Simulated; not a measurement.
# What PBE and PBE-QIDH cost for Sr4Se4

Sr4Se4 has 8 atoms, and is taken here as neutral and with spin multiplicity 5, which need not be its ground state. A run at the PBE-QIDH/def2-TZVP level (324 basis functions) took 2.5 min, on 4 threads of an Arm Neoverse V1, building on an earlier run.

Neighbour distances: Sr–Sr 3.71 to 4.78 Å, Sr–Se 2.99 to 3.05 Å. Single points, run with an electronic-structure code. Settings: unrestricted; no search from other starts. Hardware for each run: 4 threads of an Arm Neoverse V1.

| Method | Basis | Energy (hartree) | Wall time | Notes |
| --- | --- | --- | --- | --- |
| PBE-D4 | def2-TZVP (324 functions) | −9728.03566 | 39 s | core potential; started from an earlier run |
| r²SCAN-D4 | def2-TZVP (324 functions) | −9729.48692 | 1.7 min | core potential; started from an earlier run |
| HF | STO-3G (160 functions) | −21891.09837 | 34 s |  |
| PBE0-D4 | def2-TZVP (324 functions) | −9728.31514 | 71 s | core potential; started from an earlier run |
| PBE-QIDH | def2-TZVP (324 functions) | −9726.81214 | 2.5 min | 36 frozen orbitals; core potential; started from an earlier run |

No ratio to PBE-D4/def2-TZVP is drawn for r²SCAN-D4/def2-TZVP, PBE0-D4/def2-TZVP or PBE-QIDH/def2-TZVP, because of a start from an earlier run.

The PBE-QIDH/def2-TZVP run was launched with `dft run in.yaml --threads 4 --pin off --events-out ev --progress --plain --max-ram 6963MiB`.

Each time is the wall time of a single run on a host shared with other jobs, which makes it rough. The program was a development build of December 2026, and later builds may differ in speed. The results hold for the settings shown, and need not be converged.
